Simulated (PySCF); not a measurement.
# C5H8NP: results and run times by method

C5H8NP (SMILES CNp1cccc1) has 15 atoms, and is taken here as neutral and with spin multiplicity 1. An NMR calculation at the PBE0/pcSseg-1 level (166 basis functions) finished in 22 s in PySCF, on 1 thread of an Arm Neoverse V2. Every run below took under five minutes.

Neighbour distances include: P–N 1.71 Å, C–P 1.81 to 1.83 Å, C–N 1.45 Å, C–C 1.34 to 1.45 Å. NMR calculations, run with PySCF 2.14.0 (with in-house routines). Settings: density fitting. Hardware for each run: 1 thread of an Arm Neoverse V2.
- LDA (ANO-RCC-VDZP, 142 functions): 62 s; mean C shielding 66.4 ppm, mean H shielding 26.45 ppm, HOMO–LUMO gap 2.84 eV
- KT3 (6-311G**, 182 functions; also field gradients, a triplet excitation and fields on a grid): 34 s; mean C shielding 80.1 ppm, mean H shielding 27.66 ppm, HOMO–LUMO gap 3.01 eV
- PBE0 (pcSseg-1, 166 functions; also field gradients, a triplet excitation and fields on a grid): 22 s; mean C shielding 63.1 ppm, mean H shielding 27.12 ppm, HOMO–LUMO gap 4.96 eV

No ratio to LDA/ANO-RCC-VDZP is drawn for PBE0/pcSseg-1, since the runs differ in settings.

Each time is the wall time of a single run on a shared host, where other jobs can slow it. The results hold for the settings shown, and need not be converged.
